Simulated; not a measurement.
# How long does MP2 take for LiBNS2?

LiBNS2 has 5 atoms, and is taken here as neutral and with spin multiplicity 2. A run at the MP2/def2-TZVPP level (165 basis functions) needed 9.3 s, on 1 thread of an Arm Neoverse V1. Every run below took under a minute.

Neighbour distances include: N–S 1.72 Å, B–S 1.72 to 1.86 Å, Li–S 2.35 Å, B–N 1.43 Å. Single points, run with an electronic-structure code. Settings: unrestricted. Each one ran with 1 thread of an Arm Neoverse V1.
- PBE0 (def2-TZVPD, 183 functions; also forces): 17 s; energy −883.23578 hartree, dipole 4.15 D
- MP2 (def2-TZVPP, 165 functions; 12 frozen orbitals): 9.3 s; energy −882.41784 hartree, correlation energy −0.65825 hartree
- CCSD(T) (def2-SVP, 73 functions; 12 frozen orbitals): 11 s; energy −881.92706 hartree, correlation energy −0.54100 hartree

No ratio to PBE0/def2-TZVPD is drawn for MP2/def2-TZVPP or CCSD(T)/def2-SVP, since the runs differ in settings.

Another geometry was used too. Neighbour distances include: N–S 1.69 Å, B–S 1.70 to 1.84 Å, Li–S 2.43 Å, B–N 1.40 Å. Single point, run with an electronic-structure code. Settings: def2-SVP (73 functions); unrestricted; no search from other starts. r²SCAN-D4 took 4.5 s on 1 thread of an Arm Neoverse V1. Result: energy −883.15909 hartree.

The MP2/def2-TZVPP run was launched with `dft run input.yaml --threads 1 --pin off --max-ram 2610MiB --events-out events.jsonl --progress --plain --runs-dir runs`.

Times are wall-clock times, each measured once on a host shared with other jobs, which makes it rough. The times of the program are those of a development build of December 2026. Unless noted, its times include a search for a lower state from other starts. The results hold for the settings shown, and need not be converged.
